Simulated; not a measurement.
# What PBE and CCSD(T) cost for C4K

C4K has 5 atoms, and is taken here as neutral and with spin multiplicity 4, which need not be its ground state. A run at the CCSD(T)/def2-TZVPP level (157 basis functions) needed 2.0 min, on 2 threads of an Arm Neoverse V2, building on an earlier run. Every run below took under five minutes.

Neighbour distances: K–C 2.85 to 3.16 Å, C–C 1.31 to 1.43 Å. Single points, computed with an electronic-structure code. Settings: unrestricted; no search from other starts. Each one ran with 2 threads of an Arm Neoverse V2.

| Method | Basis | Energy (hartree) | Correlation energy (hartree) | Wall time | Notes |
| --- | --- | --- | --- | --- | --- |
| BLYP-D4 | def2-TZVP (157 functions) | −752.06227 | – | 4.1 s | started from an earlier run |
| PBE-D4 | def2-TZVP (157 functions) | −751.68267 | – | 3.8 s | started from an earlier run |
| B97M-V | def2-TZVP (157 functions) | −751.95231 | – | 18 s | started from an earlier run |
| r²SCAN-D4 | def2-TZVP (157 functions) | −751.96976 | – | 9.0 s | started from an earlier run |
| HF | STO-3G (33 functions) | −742.36305 | – | 0.20 s |  |
| HSE06-D4 | def2-TZVP (157 functions) | −751.71168 | – | 4.9 s | started from an earlier run |
| PBE0-D4 | def2-TZVP (157 functions) | −751.72812 | – | 4.9 s | started from an earlier run |
| ωB97M-V | def2-TZVP (157 functions) | −752.01149 | – | 21 s | started from an earlier run |
| B2PLYP | def2-TZVP (157 functions) | −751.80361 | – | 6.5 s | 9 frozen orbitals; started from an earlier run |
| MP2 | def2-TZVP (157 functions) | −751.06794 | −0.64740 | 2.6 s | 9 frozen orbitals; started from an earlier run |
| RPA@PBE | def2-TZVP (157 functions) | −751.48139 | −1.12862 | 6.0 s | 9 frozen orbitals; started from an earlier run |
| CCSD(T) | def2-TZVPP (157 functions) | −751.15824 | −0.73770 | 2.0 min | 9 frozen orbitals; started from an earlier run |

No ratio to PBE-D4/def2-TZVP is drawn for the higher levels, because of different settings or a start from an earlier run. ⟨S²⟩ of the unrestricted determinant reaches 4.03, against 3.75 for a pure spin state.

The CCSD(T)/def2-TZVPP run was launched with `dft run in.yaml --threads 2 --pin off --events-out ev --progress --plain --max-ram 4352MiB`.

Times are wall-clock times, each measured once on a shared host, where other jobs can slow it. The program was a development build of December 2026, and later builds may differ in speed. The results hold for the settings shown, and need not be converged.
